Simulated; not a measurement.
# What PBE and CCSD(T) cost for Ti2O4

Ti2O4 has 6 atoms, and is taken here with a charge of +1 and with spin multiplicity 2. A run at the CCSD(T)/def2-SVP level (118 basis functions) needed 2.0 min, on 4 threads of an Arm Neoverse V2, building on an earlier run.

Neighbour distances: Ti–Ti 2.36 Å, Ti–O 1.95 to 2.05 Å, O–O 1.46 Å. Single points, computed with an electronic-structure code. Settings: unrestricted; no search from other starts; started from an earlier run. Each run used 4 threads of an Arm Neoverse V2.

| Method | Basis | Energy (hartree) | Correlation energy (hartree) | Wall time | Notes |
| --- | --- | --- | --- | --- | --- |
| PBE-D4 | def2-TZVP (214 functions) | −1998.99156 | – | 10 s | also forces |
| B97M-V | def2-TZVP (214 functions) | −1999.18712 | – | 25 s |  |
| r²SCAN-D4 | def2-TZVP (214 functions) | −1999.51498 | – | 16 s |  |
| BHLYP-D4 | def2-TZVP (214 functions) | −1999.46767 | – | 33 s |  |
| LC-ωPBE | def2-TZVP (214 functions) | −1999.13240 | – | 23 s |  |
| PBE0-D4 | def2-TZVP (214 functions) | −1998.97707 | – | 15 s |  |
| MP2 | def2-TZVP (214 functions) | −1997.71455 | −1.53994 | 9.5 s | 14 frozen orbitals |
| CCSD(T) | def2-SVP (118 functions) | −1996.84695 | −1.27684 | 2.0 min | 14 frozen orbitals |

No ratio to PBE-D4/def2-TZVP is drawn for the higher levels, since the runs differ in settings. ⟨S²⟩ of the unrestricted determinant reaches 1.68, against 0.75 for a pure spin state.

The CCSD(T)/def2-SVP run was launched with `dft run in.yaml --threads 4 --pin off --events-out ev --progress --plain --max-ram 4787MiB`.

Times are wall-clock times, each measured once on a shared host, where other jobs can slow it. The times of the program are those of a development build of December 2026. Results belong to these settings; their convergence is not shown here.
